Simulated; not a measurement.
# How long does B3LYP take for CH4FOSi?

CH4FOSi (SMILES [OH2+][SiH]=CF) has 8 atoms, and is taken here with a charge of +1 and with spin multiplicity 1. A geometry optimisation at the B3LYP/def2-SVP level (80 basis functions) took 90 s, on 1 thread of an Arm Neoverse V1. Every run below took under five minutes.

Neighbour distances at the start include: Si–O 1.88 Å, Si–C 1.77 Å, C–F 1.37 Å, Si–H 1.44 Å. Geometry optimisations, computed with an electronic-structure code. Each run used 1 thread of an Arm Neoverse V1.

| Method | Basis | Energy (hartree) | Wall time |
| --- | --- | --- | --- |
| revPBE | 6-31G (48 functions) | −504.50310 | 76 s |
| B3LYP | def2-SVP (80 functions) | −504.48227 | 90 s |

No ratio is drawn from the two times, since the runs differ in settings.

The B3LYP/def2-SVP run was launched with `dft run input.yaml --threads 1 --pin off --max-ram 2048MiB --backend cpu --events-out ev --progress --plain --runs-dir out`.

Times are wall-clock times, each measured once on a host shared with other jobs, which makes it rough. The program was a development build of December 2026, and later builds may differ in speed. Unless noted, its times include a search for a lower state from other starts. The results hold for the settings shown, and need not be converged.
